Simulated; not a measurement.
Sc2S3: results and run times by method

The system is a crystal of composition Sc2S3. A relaxation of cell and atoms at the r²SCAN+rVV10 level (5 atoms, 8×8×8 k mesh) finished in 1.7 min, on 2 threads of an Arm Neoverse V1.

Starting cell: 5 atoms, space group R-3m, edges of 9.192 Å, angles of 23.1°, 20.97 Å³ per atom. Relaxation of cell and atoms, run with an electronic-structure code. Settings: plane waves to 500 eV with PAW; an 8×8×8 k mesh; no spin polarisation. r²SCAN+rVV10 took 1.7 min on 2 threads of an Arm Neoverse V1. Result: relaxed volume 21.29 Å³/atom, gap 1.99 eV.

Starting cell: 5 atoms, space group R-3m, edges of 9.460 Å, angles of 22.8°, 22.34 Å³ per atom. Relaxation of cell and atoms, computed with an electronic-structure code. Settings: plane waves to 420 eV with PAW; a 4×4×4 k mesh; no spin polarisation. PBE took 7.3 s on 1 thread of an Intel Xeon 6975P-C (Granite Rapids). Result: relaxed volume 22.30 Å³/atom, gap 1.85 eV.

The r²SCAN+rVV10 run was launched with:
    dft run input.yaml --threads 2 --pin off --max-ram 2211MiB --backend cpu --events-out ev --progress --plain --runs-dir out

Times are wall-clock times, each measured once on a host shared with other jobs, which makes it rough. The program was a development build of December 2026, and later builds may differ in speed. Gaps are read on the k mesh, which can miss the band edges. Results belong to these settings; their convergence is not shown here.
